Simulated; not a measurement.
# TiAlH3O4Cl2 at 10 levels of theory: results, times and hardware

TiAlH3O4Cl2 has 11 atoms, and is taken here as neutral and with spin multiplicity 1. A run at the CCSD(T)/def2-TZVPP level took 12 s, on one NVIDIA H100 GPU and 2 threads of an AMD EPYC 7R13 (Zen 3).

Neighbour distances include: Ti–Al 2.75 Å, Al–Cl 2.11 Å, Ti–O 1.72 to 1.97 Å, Al–O 1.81 to 1.86 Å. Single points, computed with an electronic-structure code. Settings: def2-TZVPP.

| Method | Energy (hartree) | Dipole (D) | Wall time | Hardware | Notes |
| --- | --- | --- | --- | --- | --- |
| LDA | −2307.48001 | 3.80 | 7.4 s | 8 threads, Intel Xeon at 2.5 GHz (Skylake/Cascade Lake) | also forces |
| PBE-D4 | −2314.62544 | 3.82 | 8.5 s | 8 threads, Intel Xeon at 2.5 GHz (Skylake/Cascade Lake) | also forces |
| B97M-V | −2315.05003 | 3.94 | 26 s | 8 threads, Intel Xeon at 2.5 GHz (Skylake/Cascade Lake) | also forces |
| r²SCAN-D4 | −2315.41088 | 3.97 | 16 s | 8 threads, Intel Xeon at 2.5 GHz (Skylake/Cascade Lake) | also forces |
| B3LYP-D4 | −2315.73343 | 3.92 | 20 s | 8 threads, Intel Xeon at 2.5 GHz (Skylake/Cascade Lake) | also forces |
| PBE0-D4 | −2314.71514 | 3.98 | 20 s | 8 threads, Intel Xeon at 2.5 GHz (Skylake/Cascade Lake) | also forces |
| ωB97M-V | −2315.44593 | 4.00 | 37 s | 8 threads, Intel Xeon at 2.5 GHz (Skylake/Cascade Lake) | also forces |
| PBE-QIDH | −2314.30359 | – | 25 s | 8 threads, Intel Xeon at 2.5 GHz (Skylake/Cascade Lake) |  |
| MP2 | −2313.00100 | – | 15 s | 8 threads, Intel Xeon at 2.5 GHz (Skylake/Cascade Lake) |  |
| CCSD(T) | −2313.11053 | – | 12 s | 1 × NVIDIA H100 + 2 threads, AMD EPYC 7R13 (Zen 3) |  |

On like hardware and at like settings, r²SCAN-D4 took about 1.9 times as long as PBE-D4, and ωB97M-V about 4.4 times. No ratio to PBE-D4 is drawn for PBE-QIDH, MP2 or CCSD(T), since the runs differ in hardware or settings.

The MP2 run was launched with `dft run input.yaml --threads 8 --pin off --max-ram 18432MiB --backend cpu --events-out ev --progress --plain --runs-dir out`.

Each time is the wall time of a single run on a host shared with other jobs, which makes it rough. Other jobs may have used the GPU too. The times of the program are those of a development build of December 2026. Unless noted, its times include a search for a lower state from other starts. The results hold for the settings shown, and need not be converged.
